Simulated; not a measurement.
# NaGa12O18: results and run times by method

The system is a supercell of composition NaGa12O18 with a charge of +1 per cell. A run at the HSE06 level (31 atoms, 1×1×1 shifted k mesh) needed 6.2 s, on one NVIDIA H100 GPU and 2 threads of an AMD EPYC 7R13 (Zen 3).

Cell: 31 atoms, edges of 9.250, 5.877 and 6.416 Å, angles of 103.3°, 103.9° and 90°, 10.61 Å³ per atom. Single points with forces, computed with an electronic-structure code. Settings: no spin polarisation. Hardware for each run: one NVIDIA H100 GPU and 2 threads of an AMD EPYC 7R13 (Zen 3).

| Method | Basis | k mesh | Gap (eV) | Largest force (eV/Å) | Wall time |
| --- | --- | --- | --- | --- | --- |
| LDA | PAW (an earlier set), 420 eV | 1×1×1 shifted | 4.02 | 0.300 | 1.9 s |
| PBE | PAW (an earlier set), 420 eV | 2×2×2 shifted | 3.43 | 0.036 | 2.4 s |
| r²SCAN | PAW (an earlier set), 500 eV | 1×1×1 shifted | 4.77 | 0.239 | 2.2 s |
| HSE06 | PAW (an earlier set), 420 eV | 1×1×1 shifted | 6.03 | 0.291 | 6.2 s |

No ratio to PBE is drawn for r²SCAN or HSE06, since the runs differ in settings. The gap is 2.01 eV wider with HSE06 than with LDA. At one k point in this cell, the results of HSE06 may be off.

Each time is the wall time of a single run on a host shared with other jobs, which makes it rough. Other jobs may have used the GPU too. The times of the program are those of a development build of December 2026. Gaps lie between the cell's highest filled and lowest empty level on the k mesh. The 1×1×1 mesh is coarse, and a denser one would cost more. The results hold for the settings shown, and need not be converged.
